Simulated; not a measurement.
How long does CCSD(T) take for C5H3ClN2O?

C5H3ClN2O (SMILES O=Cc1nccc(Cl)n1) has 12 atoms, and is taken here as neutral and with spin multiplicity 1. A run at the CCSD(T)/def2-SVP level (145 basis functions) needed 2.8 min, on 2 threads of an AMD EPYC (Zen 3). Every run below took under five minutes.

Neighbour distances include: C–Cl 1.74 Å, C–O 1.20 Å, C–N 1.32 to 1.34 Å, C–C 1.39 to 1.51 Å. Single points, computed with an electronic-structure code. Each run used 2 threads of an AMD EPYC (Zen 3).

Method   Basis                       Energy (hartree)  Correlation energy (hartree)  Wall time  Notes
MP2      def2-TZVPP (332 functions)  −836.05130        −1.57139                      51 s       13 frozen orbitals
CCSD(T)  def2-SVP (145 functions)    −835.24378        −1.35280                      2.8 min    13 frozen orbitals

No ratio is drawn from the two times, since the runs differ in settings.

Another geometry was used too. Neighbour distances include: C–Cl 1.71 Å, C–O 1.20 Å, C–N 1.32 to 1.33 Å, C–C 1.39 to 1.49 Å. Single point, computed with an electronic-structure code. Settings: def2-SVP (145 functions); no search from other starts. r²SCAN-D4 took 15 s on 2 threads of an AMD EPYC (Zen 3). Result: energy −836.58719 hartree, HOMO–LUMO gap 2.97 eV.

The CCSD(T)/def2-SVP run was launched with:
    dft run input.yaml --threads 2 --pin off --max-ram 5220MiB --events-out events.jsonl --progress --plain --runs-dir runs

Each time is the wall time of a single run on a host shared with other jobs, which makes it rough. The times of the program are those of a development build of December 2026. Unless noted, its times include a search for a lower state from other starts. Results belong to these settings; their convergence is not shown here.
